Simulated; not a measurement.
# C5H7ClF2 at 2 levels of theory: results, times and hardware

C5H7ClF2 (SMILES FCC=C(Cl)CCF) has 15 atoms, and is taken here as neutral and with spin multiplicity 1. A run at the r²SCAN-D4/def2-SVP level (151 basis functions) took 2.2 s, on 4 threads of an Arm Neoverse V1.

Neighbour distances: C–Cl 1.74 Å, C–F 1.37 Å, C–C 1.32 to 1.53 Å, C–H 1.08 to 1.10 Å. Single points, computed with an electronic-structure code. Each run used 4 threads of an Arm Neoverse V1.

| Method | Basis | Energy (hartree) | Wall time | Notes |
| --- | --- | --- | --- | --- |
| r²SCAN-D4 | def2-SVP (151 functions) | −853.92310 | 2.2 s | no search from other starts |
| HF | STO-3G (51 functions) | −841.71593 | 0.22 s |  |

No cost ratio is given, since the runs differ in settings.

The r²SCAN-D4/def2-SVP run was launched with `dft run input.yaml --threads 4 --pin off --max-ram 7830MiB --events-out events.jsonl --progress --plain --runs-dir runs`.

Each time is the wall time of a single run on a host shared with other jobs, which makes it rough. The times of the program are those of a development build of December 2026. Unless noted, its times include a search for a lower state from other starts. The results hold for the settings shown, and need not be converged.
